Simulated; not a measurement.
# What r²SCAN and CCSD(T) cost for CH3ClSn

CH3ClSn has 6 atoms, and is taken here as neutral and with spin multiplicity 1. A run at the CCSD(T)/def2-TZVPP level (165 basis functions) needed 60 s, on 2 threads of an Intel Xeon at 2.5 GHz (Skylake/Cascade Lake).

Neighbour distances include: Sn–Cl 2.59 Å, Sn–C 2.26 Å, C–Cl 1.80 Å, Sn–H 1.81 Å. Single points, computed with an electronic-structure code. Each run used 2 threads of an Intel Xeon at 2.5 GHz (Skylake/Cascade Lake).

| Method | Basis | Energy (hartree) | Wall time | Notes |
| --- | --- | --- | --- | --- |
| r²SCAN-D4 | def2-SVP (73 functions) | −714.21914 | 1.7 s | no search from other starts; core potential |
| HF | STO-3G (44 functions) | −6456.97035 | 0.91 s |  |

No cost ratio is given, since the runs differ in settings.

Another geometry was used too. Neighbour distances include: Sn–Cl 2.79 Å, Sn–C 2.23 Å, C–Cl 1.83 Å, Sn–H 1.78 Å. Single point, computed with an electronic-structure code. Settings: def2-TZVPP (165 functions); core potential. CCSD(T) (10 frozen orbitals) took 60 s on 2 threads of an Intel Xeon at 2.5 GHz (Skylake/Cascade Lake). Result: energy −713.18956 hartree, correlation energy −0.73077 hartree.

The CCSD(T)/def2-TZVPP run was launched with `dft run input.yaml --threads 2 --pin off --max-ram 4350MiB --events-out events.jsonl --progress --plain --runs-dir runs`.

Each time is the wall time of a single run on a shared host, where other jobs can slow it. The program was a development build of December 2026, and later builds may differ in speed. Unless noted, its times include a search for a lower state from other starts. The results hold for the settings shown, and need not be converged.
